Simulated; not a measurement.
# Timings for As2H2: PBE, CCSDT(Q) and more

As2H2 has 4 atoms, and is taken here with a charge of +1 and with spin multiplicity 2. A run at the CCSDT(Q)/cc-pVDZ level (64 basis functions) took 2.0 min, on 1 thread of an Intel Xeon Platinum 8488C (Sapphire Rapids). Every run below took under five minutes.

Neighbour distances: As–As 2.41 Å, As–H 1.53 Å. Single points, run with an electronic-structure code. Settings: cc-pVDZ (64 functions). Hardware for each run: 1 thread of an Intel Xeon Platinum 8488C (Sapphire Rapids).

| Method | Energy (hartree) | Correlation energy (hartree) | Wall time | Notes |
| --- | --- | --- | --- | --- |
| BLYP | −4472.63952 | – | 4.1 s | unrestricted |
| PBE | −4471.86248 | – | 6.5 s | unrestricted |
| r²SCAN | −4472.50625 | – | 12 s | unrestricted; also forces |
| HF | −4469.18453 | – | 12 s | unrestricted |
| B3LYP | −4472.61830 | – | 12 s | unrestricted |
| CAM-B3LYP | −4472.76608 | – | 19 s | unrestricted |
| ωB97M-V | −4472.27224 | – | 46 s | unrestricted; also forces |
| B2PLYP | −4471.68573 | – | 14 s | 28 frozen orbitals; unrestricted |
| MP2 | −4469.38472 | −0.21051 | 13 s | 18 frozen orbitals; restricted open-shell |
| RPA@PBE | −4469.50212 | −0.37336 | 7.0 s | 28 frozen orbitals; unrestricted |
| CCSD(T) | −4469.39892 | −0.22471 | 33 s | 28 frozen orbitals; restricted open-shell; also forces |
| CCSDT(Q) | −4469.40174 | −0.21720 | 2.0 min | 28 frozen orbitals; unrestricted |

No ratio to PBE is drawn for the higher levels, because of different settings or searches for a lower state. ⟨S²⟩ of the unrestricted determinant reaches 1.35, against 0.75 for a pure spin state. The T1 diagnostic reaches 0.095, so coupled cluster is less dependable here than usual.

The CCSDT(Q) run was launched with `dft run in.yaml --threads 1 --pin off --events-out ev --progress --plain --max-ram 2393MiB`.

Times are wall-clock times, each measured once on a host shared with other jobs, which makes it rough. The times of the program are those of a development build of December 2026. Unless noted, its times include a search for a lower state from other starts. The results hold for the settings shown, and need not be converged.
